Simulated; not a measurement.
The cost of calculations on C4H3N3O

C4H3N3O (SMILES c1nc2n[nH]cc2o1) has 11 atoms, and is taken here as neutral and with spin multiplicity 1. A run at the CCSD(T)/def2-SVP level (127 basis functions) finished in 19 s, on 2 threads of an Intel Xeon Platinum 8559C (Emerald Rapids). Every run below took under a minute.

Neighbour distances include: C–O 1.36 to 1.39 Å, N–N 1.35 Å, C–N 1.29 to 1.38 Å, C–C 1.38 to 1.41 Å. Single points, run with an electronic-structure code. Hardware for each run: 2 threads of an Intel Xeon Platinum 8559C (Emerald Rapids).

Method   Basis                       Energy (hartree)  Correlation energy (hartree)  Wall time  Notes
MP2      def2-TZVPP (290 functions)  −392.94710        −1.45103                      8.1 s      8 frozen orbitals
CCSD(T)  def2-SVP (127 functions)    −392.29681        −1.25256                      19 s       8 frozen orbitals

No cost ratio is given, since the runs differ in settings.

Another geometry was used too. Neighbour distances include: C–O 1.35 to 1.36 Å, N–N 1.33 Å, C–N 1.28 to 1.37 Å, C–C 1.37 to 1.43 Å. Single point, computed with an electronic-structure code. Settings: def2-SVP (127 functions); no search from other starts. r²SCAN-D4 took 1.2 s on 2 threads of an Intel Xeon Platinum 8559C (Emerald Rapids). Result: energy −393.15041 hartree.

The CCSD(T)/def2-SVP run was launched with:
    dft run input.yaml --threads 2 --pin off --max-ram 4350MiB --events-out events.jsonl --progress --plain --runs-dir runs

Each time is the wall time of a single run on a host shared with other jobs, which makes it rough. The times of the program are those of a development build of December 2026. Unless noted, its times include a search for a lower state from other starts. The results hold for the settings shown, and need not be converged.
